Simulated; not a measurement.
# How long does PBE0 take for Al5As5?

Al5As5 has 10 atoms, and is taken here with a charge of +1 and with spin multiplicity 2. A run at the PBE0-D4/def2-SVP level (250 basis functions) finished in 55 s, on 4 threads of an Arm Neoverse V1, building on an earlier run.

Neighbour distances: As–As 2.50 to 2.55 Å, Al–As 2.56 to 2.99 Å, Al–Al 2.59 to 2.71 Å. Single points, run with an electronic-structure code. Settings: def2-SVP (250 functions); unrestricted; no search from other starts; started from an earlier run. Each run used 4 threads of an Arm Neoverse V1.
- PBE-D4 (also forces): 20 s; energy −12387.48333 hartree
- r²SCAN-D4: 60 s; energy −12389.62240 hartree
- PBE0-D4: 55 s; energy −12387.88198 hartree

No ratio to PBE-D4 is drawn for r²SCAN-D4 or PBE0-D4, since the runs differ in settings.

The PBE0-D4 run was launched with `dft run in.yaml --threads 4 --pin off --events-out ev --progress --plain --max-ram 6963MiB`.

Each time is the wall time of a single run on a host shared with other jobs, which makes it rough. The program was a development build of December 2026, and later builds may differ in speed. Results belong to these settings; their convergence is not shown here.
